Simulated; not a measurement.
# What r²SCAN and CCSD(T) cost for C6H13B

C6H13B (SMILES BC1CCC(C)C1) has 20 atoms, and is taken here as neutral and with spin multiplicity 1. A run at the CCSD(T)/def2-SVP level (163 basis functions) needed 2.4 min, on 2 threads of an Intel Xeon at 2.5 GHz (Skylake/Cascade Lake). Every run below took under five minutes.

Neighbour distances: C–C 1.53 to 1.56 Å, B–C 1.57 Å, C–H 1.11 to 1.13 Å, B–H 1.22 Å. Single points, run with an electronic-structure code. Hardware for each run: 2 threads of an Intel Xeon at 2.5 GHz (Skylake/Cascade Lake).

| Method | Basis | Energy (hartree) | Correlation energy (hartree) | Wall time | Notes |
| --- | --- | --- | --- | --- | --- |
| MP2 | def2-TZVPP (399 functions) | −260.66646 | −1.14655 | 57 s | 7 frozen orbitals |
| CCSD(T) | def2-SVP (163 functions) | −260.30853 | −1.06397 | 2.4 min | 7 frozen orbitals |

No ratio is drawn from the two times, since the runs differ in settings.

Another geometry was used too. Neighbour distances: C–C 1.52 to 1.54 Å, B–C 1.58 Å, C–H 1.09 to 1.10 Å, B–H 1.17 Å. Single point, computed with an electronic-structure code. Settings: def2-SVP (163 functions); no search from other starts. r²SCAN-D4 took 7.8 s on 2 threads of an Intel Xeon at 2.5 GHz (Skylake/Cascade Lake). Result: energy −260.92859 hartree, HOMO–LUMO gap 5.46 eV.

The CCSD(T)/def2-SVP run was launched with `dft run input.yaml --threads 2 --pin off --max-ram 5220MiB --events-out events.jsonl --progress --plain --runs-dir runs`.

Times are wall-clock times, each measured once on a shared host, where other jobs can slow it. The times of the program are those of a development build of December 2026. Unless noted, its times include a search for a lower state from other starts. The results hold for the settings shown, and need not be converged.
